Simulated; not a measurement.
# How long does r²SCAN take for In10Se10?

The system is a sheet of composition In10Se10. A run at the r²SCAN level (20 atoms, 10×10×1 k mesh) finished in 87 s, on 8 threads of an Intel Xeon Platinum 8488C (Sapphire Rapids). Every run below took under five minutes.

Cell: 20 atoms, edges of 4.000, 4.000 and 101.120 Å, angles of 90°, 90° and 120°. Single points with analysis of states, computed with an electronic-structure code. Settings: a 10×10×1 k mesh; no spin polarisation. Each run used 8 threads of an Intel Xeon Platinum 8488C (Sapphire Rapids).

| Method | Basis | Gap (eV) | Wall time |
| --- | --- | --- | --- |
| LDA | PAW, 420 eV | 0.39 | 59 s |
| r²SCAN | PAW, 500 eV | 0.98 | 87 s |

No ratio is drawn from the two times, since the runs differ in settings.

The r²SCAN run was launched with `dft run input.yaml --threads 8 --pin off --max-ram 24576MiB --backend cpu --events-out ev --progress --plain --runs-dir out`.

Times are wall-clock times, each measured once on a shared host, where other jobs can slow it. The times of the program are those of a development build of December 2026. Gaps are read on the k mesh, which can miss the band edges. Results belong to these settings; their convergence is not shown here.
